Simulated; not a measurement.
# The cost of calculations on CH4ClMoNO2

CH4ClMoNO2 has 10 atoms, and is taken here as neutral and with spin multiplicity 1. A run at the CCSD(T)/def2-SVP level (125 basis functions) needed 20 s, on 2 threads of an Intel Xeon 6975P-C (Granite Rapids). Every run below took under a minute.

Neighbour distances include: Mo–Cl 2.58 Å, Mo–O 1.70 Å, Mo–N 1.75 Å, C–N 1.41 Å. Single points, run with an electronic-structure code. Settings: core potential. Each one ran with 2 threads of an Intel Xeon 6975P-C (Granite Rapids).

| Method | Basis | Energy (hartree) | Correlation energy (hartree) | Wall time | Notes |
| --- | --- | --- | --- | --- | --- |
| MP2 | def2-TZVPP (278 functions) | −773.18996 | −1.69900 | 8.1 s | 9 frozen orbitals |
| CCSD(T) | def2-SVP (125 functions) | −772.32409 | −1.32420 | 20 s | 9 frozen orbitals |

No cost ratio is given, since the runs differ in settings.

Another geometry was used too. Neighbour distances include: Mo–Cl 2.48 Å, Mo–O 1.65 Å, Mo–N 1.75 Å, C–N 1.41 Å. Single point, run with an electronic-structure code. Settings: def2-SVP (125 functions); no search from other starts; core potential. r²SCAN-D4 took 2.0 s on 2 threads of an Intel Xeon 6975P-C (Granite Rapids). Result: energy −773.72185 hartree, HOMO–LUMO gap 2.49 eV.

The CCSD(T)/def2-SVP run was launched with `dft run input.yaml --threads 2 --pin off --max-ram 5220MiB --events-out events.jsonl --progress --plain --runs-dir runs`.

Each time is the wall time of a single run on a host shared with other jobs, which makes it rough. The times of the program are those of a development build of December 2026. Unless noted, its times include a search for a lower state from other starts. The results hold for the settings shown, and need not be converged.
